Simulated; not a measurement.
# What HF and r²SCAN cost for SnSi2H3OBr

SnSi2H3OBr (SMILES [H+].[SiH2]=[Si]=[O+][Sn-2][Br]) has 8 atoms, and is taken here as neutral and with spin multiplicity 1. A run at the r²SCAN-D4/def2-SVP level (123 basis functions) finished in 2.9 s, on 2 threads of an Intel Xeon Platinum 8259CL (Cascade Lake).

Neighbour distances include: Sn–Br 2.50 Å, Sn–O 2.30 Å, Si–Si 2.30 Å, Si–O 1.56 Å. No bond of normal length joins SnSi2H2OBr and H, which come within 2.27 Å. Single points, run with an electronic-structure code. Each run used 2 threads of an Intel Xeon Platinum 8259CL (Cascade Lake).

| Method | Basis | Energy (hartree) | HOMO–LUMO gap (eV) | Wall time | Notes |
| --- | --- | --- | --- | --- | --- |
| r²SCAN-D4 | def2-SVP (123 functions) | −3443.89019 | 1.05 | 2.9 s | no search from other starts; core potential |
| HF | STO-3G (71 functions) | −9154.64517 | – | 1.4 s |  |

No ratio is drawn from the two times, since the runs differ in settings.

The r²SCAN-D4/def2-SVP run was launched with `dft run input.yaml --threads 2 --pin off --max-ram 4350MiB --events-out events.jsonl --progress --plain --runs-dir runs`.

Each time is the wall time of a single run on a shared host, where other jobs can slow it. The program was a development build of December 2026, and later builds may differ in speed. Unless noted, its times include a search for a lower state from other starts. Results belong to these settings; their convergence is not shown here.
